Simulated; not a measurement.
# How long does r²SCAN take for Rb3YCl6?

The system is a periodic cell of composition Rb3YCl6. A relaxation of cell and atoms at the r²SCAN+rVV10 level (10 atoms, 4×4×4 k mesh) took 57 s, on 4 threads of an Arm Neoverse V1.

Starting cell: 10 atoms, edges of 7.972 Å, angles of 120°, 120° and 90.1°, 35.84 Å³ per atom. Relaxation of cell and atoms, run with an electronic-structure code. Settings: plane waves to 500 eV with PAW; a 4×4×4 k mesh; no spin polarisation. r²SCAN+rVV10 took 57 s on 4 threads of an Arm Neoverse V1. Result: relaxed volume 35.81 Å³/atom, gap 5.31 eV.

Starting cell: 10 atoms, space group I4/mmm, edges of 8.163 Å, angles of 120.5°, 120.5° and 89.1°, 38.17 Å³ per atom. Relaxation of cell and atoms, computed with an electronic-structure code. Settings: plane waves to 420 eV with PAW; a 4×4×4 k mesh; no spin polarisation. PBEsol took 18 s on 4 threads of an Arm Neoverse V1. Result: relaxed volume 35.84 Å³/atom, gap 4.63 eV.

The r²SCAN+rVV10 run was launched with `dft run input.yaml --threads 4 --pin off --max-ram 4608MiB --backend cpu --events-out ev --progress --plain --runs-dir out`.

Each time is the wall time of a single run on a host shared with other jobs, which makes it rough. The program was a development build of December 2026, and later builds may differ in speed. Gaps are read on the k mesh, which can miss the band edges. Results belong to these settings; their convergence is not shown here.
